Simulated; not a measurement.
# C3H6GeN2S at 4 levels of theory: results, times and hardware

C3H6GeN2S (SMILES Sn1cnc[c]1[GeH3]) has 13 atoms, and is taken here as neutral and with spin multiplicity 1. A run at the CCSD(T)/def2-SVP level (150 basis functions) finished in 2.0 min, on 2 threads of an Intel Xeon at 2.5 GHz (Skylake/Cascade Lake). Every run below took under five minutes.

Neighbour distances include: Ge–C 1.94 Å, N–S 1.73 Å, C–N 1.32 to 1.40 Å, C–C 1.39 Å. Single points, run with an electronic-structure code. Each one ran with 2 threads of an Intel Xeon at 2.5 GHz (Skylake/Cascade Lake).

| Method | Basis | Energy (hartree) | Correlation energy (hartree) | HOMO–LUMO gap (eV) | Dipole (D) | Wall time | Notes |
| --- | --- | --- | --- | --- | --- | --- | --- |
| PBE0 | def2-SVPD (213 functions) | −2701.39766 | – | 6.04 | 2.78 | 26 s | also forces |
| MP2 | def2-TZVPP (329 functions) | −2700.25880 | −1.31547 | – | – | 50 s | 19 frozen orbitals |
| CCSD(T) | def2-SVP (150 functions) | −2699.45701 | −1.16875 | – | – | 2.0 min | 19 frozen orbitals |

No ratio to PBE0/def2-SVPD is drawn for MP2/def2-TZVPP or CCSD(T)/def2-SVP, since the runs differ in settings.

Another geometry was used too. Neighbour distances include: Ge–C 1.93 Å, N–S 1.70 Å, C–N 1.30 to 1.38 Å, C–C 1.37 Å. Single point, run with an electronic-structure code. Settings: def2-SVP (150 functions); no search from other starts. r²SCAN-D4 took 7.2 s on 2 threads of an Intel Xeon at 2.5 GHz (Skylake/Cascade Lake). Result: energy −2701.87936 hartree, HOMO–LUMO gap 4.82 eV.

The CCSD(T)/def2-SVP run was launched with `dft run input.yaml --threads 2 --pin off --max-ram 5220MiB --events-out events.jsonl --progress --plain --runs-dir runs`.

Times are wall-clock times, each measured once on a shared host, where other jobs can slow it. The times of the program are those of a development build of December 2026. Unless noted, its times include a search for a lower state from other starts. The results hold for the settings shown, and need not be converged.
